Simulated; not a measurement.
# The cost of calculations on C2H5CuO

C2H5CuO has 9 atoms, and is taken here with a charge of +1 and with spin multiplicity 2. A run at the PBE0-D4/def2-TZVP level (168 basis functions) finished in 15 s, on 4 threads of an Arm Neoverse N1, building on an earlier run. Every run below took under a minute.

Neighbour distances include: Cu–O 1.77 Å, Cu–C 2.02 Å, C–C 1.38 Å, O–H 0.96 Å. Single points, computed with an electronic-structure code. Settings: def2-TZVP (168 functions); unrestricted; no search from other starts; started from an earlier run. Each one ran with 4 threads of an Arm Neoverse N1.

| Method | Energy (hartree) | Wall time |
| --- | --- | --- |
| PBE-D4 | −1794.29082 | 9.0 s |
| r²SCAN-D4 | −1794.62227 | 28 s |
| PBE0-D4 | −1794.28834 | 15 s |

No ratio to PBE-D4 is drawn for r²SCAN-D4 or PBE0-D4, because of a start from an earlier run.

The PBE0-D4 run was launched with `dft run in.yaml --threads 4 --pin off --events-out ev --progress --plain --max-ram 3916MiB`.

Each time is the wall time of a single run on a shared host, where other jobs can slow it. The times of the program are those of a development build of December 2026. Results belong to these settings; their convergence is not shown here.
